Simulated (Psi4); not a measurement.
# How long does M06-2X take for C2H3P?

C2H3P has 6 atoms, and is taken here with a charge of −1 and with spin multiplicity 2. A run at the M06-2X/def2-SVPD level (88 basis functions) took 2.7 min in Psi4, on 1 thread of an Intel Xeon Platinum 8259CL (Cascade Lake). Every run below took under five minutes.

Neighbour distances: C–P 1.55 Å, C–C 1.44 Å, C–H 1.09 Å. Single points, computed with Psi4 1.11. Settings: def2-SVPD (88 functions); unrestricted.
- SVWN5: 29 s on 1 thread of an AMD EPYC 9R45 (Zen 5); energy −417.12893 hartree
- TPSS: 94 s on 1 thread of an AMD EPYC 9R45 (Zen 5); energy −419.15561 hartree
- r²SCAN: 80 s on 1 thread of an AMD EPYC 9R45 (Zen 5); energy −419.04012 hartree
- M06-2X (also forces): 2.7 min on 1 thread of an Intel Xeon Platinum 8259CL (Cascade Lake); energy −419.05394 hartree

On like hardware and at like settings, TPSS took about 3.2 times as long as SVWN5. No ratio to SVWN5 is drawn for r²SCAN or M06-2X, because of different hardware or settings or possibly different loads on the hosts. The highest filled level lies above zero in at least one run, where the extra charge is then held only by the finite basis.

The M06-2X run was launched with `psi4 --qcschema c2h3p.json -n 1 --memory 1600MB`.

Each time is the wall time of a single run on a host shared with other jobs, which makes it rough. Results belong to these settings; their convergence is not shown here.
